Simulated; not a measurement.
# The cost of calculations on NaI2

NaI2 has 3 atoms, and is taken here as neutral and with spin multiplicity 2. A run at the CCSD(T)/def2-TZVPP level (132 basis functions) finished in 38 s, on 4 threads of an Arm Neoverse V1, building on an earlier run. Every run below took under a minute.

Neighbour distances: I–I 3.38 Å, Na–I 2.89 Å. Single points, computed with an electronic-structure code. Settings: unrestricted; no search from other starts. Each run used 4 threads of an Arm Neoverse V1.

| Method | Basis | Energy (hartree) | Correlation energy (hartree) | Dipole (D) | Wall time | Notes |
| --- | --- | --- | --- | --- | --- | --- |
| PBE-D4 | def2-TZVP (132 functions) | −757.66164 | – | – | 1.7 s | core potential; started from an earlier run |
| B97M-V | def2-TZVP (132 functions) | −757.72773 | – | – | 7.0 s | core potential; started from an earlier run |
| r²SCAN-D4 | def2-TZVP (132 functions) | −758.00555 | – | 7.12 | 4.1 s | core potential; started from an earlier run; also forces |
| HF | STO-3G (63 functions) | −13861.33792 | – | – | 0.60 s |  |
| HSE06-D4 | def2-TZVP (132 functions) | −757.71889 | – | – | 2.9 s | core potential; started from an earlier run |
| PBE0-D4 | def2-TZVP (132 functions) | −757.72680 | – | – | 2.8 s | core potential; started from an earlier run |
| ωB97M-V | def2-TZVP (132 functions) | −757.74586 | – | – | 8.0 s | core potential; started from an earlier run |
| PBE-QIDH | def2-TZVP (132 functions) | −757.37871 | – | – | 3.8 s | 9 frozen orbitals; core potential; started from an earlier run |
| MP2 | def2-TZVP (132 functions) | −756.42709 | −1.15410 | – | 2.1 s | 9 frozen orbitals; core potential; started from an earlier run |
| RPA@PBE | def2-TZVP (132 functions) | −756.72580 | −1.47799 | – | 3.9 s | 9 frozen orbitals; core potential; started from an earlier run |
| CCSD(T) | def2-TZVPP (132 functions) | −756.39986 | −1.12687 | – | 38 s | 9 frozen orbitals; core potential; started from an earlier run |

No ratio to PBE-D4/def2-TZVP is drawn for the higher levels, because of different settings or a start from an earlier run.

The CCSD(T)/def2-TZVPP run was launched with `dft run in.yaml --threads 4 --pin off --events-out ev --progress --plain --max-ram 3916MiB`.

Each time is the wall time of a single run on a host shared with other jobs, which makes it rough. The program was a development build of December 2026, and later builds may differ in speed. Results belong to these settings; their convergence is not shown here.
